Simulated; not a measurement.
# What HF and r²SCAN cost for Si2NH3OF2

Si2NH3OF2 (SMILES O[SiH]=N[SiH](F)F) has 9 atoms, and is taken here as neutral and with spin multiplicity 1. A run at the r²SCAN-D4/def2-SVP level (107 basis functions) finished in 1.9 s, on 2 threads of an Intel Xeon Platinum 8259CL (Cascade Lake).

Neighbour distances include: Si–F 1.61 Å, Si–O 1.61 Å, Si–N 1.62 to 1.70 Å, Si–H 1.44 to 1.45 Å. Single points, run with an electronic-structure code. Hardware for each run: 2 threads of an Intel Xeon Platinum 8259CL (Cascade Lake).
- r²SCAN-D4 (def2-SVP, 107 functions; no search from other starts): 1.9 s; energy −909.98908 hartree, HOMO–LUMO gap 4.98 eV
- HF (STO-3G, 41 functions): 0.38 s; energy −896.61191 hartree

No cost ratio is given, since the runs differ in settings.

The r²SCAN-D4/def2-SVP run was launched with `dft run input.yaml --threads 2 --pin off --max-ram 4350MiB --events-out events.jsonl --progress --plain --runs-dir runs`.

Each time is the wall time of a single run on a host shared with other jobs, which makes it rough. The times of the program are those of a development build of December 2026. Unless noted, its times include a search for a lower state from other starts. Results belong to these settings; their convergence is not shown here.
